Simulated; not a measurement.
The cost of calculations on BeBH

BeBH has 3 atoms, and is taken here as neutral and with spin multiplicity 1. A run at the full CI/cc-pVDZ level (33 basis functions) took 20 s, on 1 thread of an AMD EPYC 9B14.

Neighbour distances: Be–B 2.04 Å, Be–H 1.34 Å. The geometry need not be a minimum. Single points, run with an electronic-structure code. Settings: cc-pVDZ (33 functions).

Method         Energy (hartree)  Correlation energy (hartree)  Wall time  Hardware                         Notes
PBE            −39.91042         –                             1.1 s      1 thread, AMD EPYC 9B45 (Zen 5)  unrestricted
revPBE         −39.98779         –                             1.1 s      1 thread, AMD EPYC 9B45 (Zen 5)  unrestricted
B97M-V         −40.02045         –                             4.1 s      1 thread, AMD EPYC 9B45 (Zen 5)  unrestricted
r²SCAN         −39.96283         –                             2.1 s      1 thread, AMD EPYC 9B45 (Zen 5)  unrestricted
HF             −39.74453         –                             0.21 s     1 thread, AMD EPYC 9B45 (Zen 5)  unrestricted
B3LYP          −40.00885         –                             0.54 s     1 thread, AMD EPYC 9B45 (Zen 5)  unrestricted
PBE0           −39.92728         –                             0.48 s     1 thread, AMD EPYC 9B45 (Zen 5)  unrestricted
ωB97M-V        −39.96575         –                             2.4 s      1 thread, AMD EPYC 9B45 (Zen 5)  unrestricted
B2PLYP         −39.94333         –                             0.57 s     1 thread, AMD EPYC 9B45 (Zen 5)  2 frozen orbitals; unrestricted
MP2            −39.81869         −0.07416                      0.24 s     1 thread, AMD EPYC 9B45 (Zen 5)  1 frozen orbital; unrestricted
RPA@PBE        −39.93412         −0.19934                      1.6 s      1 thread, AMD EPYC 9B45 (Zen 5)  2 frozen orbitals; unrestricted
MRCISD+Q(2,2)  −39.85549         –                             0.27 s     1 thread, AMD EPYC 9B45 (Zen 5)  frozen core
CCSD(T)        −39.85370         −0.12874                      0.27 s     1 thread, Arm Neoverse V2        2 frozen orbitals; unrestricted; no search from other starts
CCSDT          −39.85557         −0.13061                      1.4 s      1 thread, Arm Neoverse V2        1 frozen orbital
CCSDT(Q)       −39.85479         −0.12984                      0.60 s     1 thread, AMD EPYC 9B45 (Zen 5)  2 frozen orbitals
CCSDTQ         −39.85491         −0.12996                      7.5 s      1 thread, AMD EPYC 9B45 (Zen 5)  2 frozen orbitals
full CI        −39.85492         –                             20 s       1 thread, AMD EPYC 9B14          2 frozen orbitals

No ratio to PBE is drawn for the higher levels, because of different hardware or settings or searches for a lower state. ⟨S²⟩ of the unrestricted determinant reaches 0.85, against 0.00 for a pure spin state.

The full CI run was launched with:
    dft run in.yaml --threads 1 --pin off --events-out ev --progress --plain --max-ram 2393MiB

Each time is the wall time of a single run on a host shared with other jobs, which makes it rough. The program was a development build of December 2026, and later builds may differ in speed. Unless noted, its times include a search for a lower state from other starts. The results hold for the settings shown, and need not be converged.
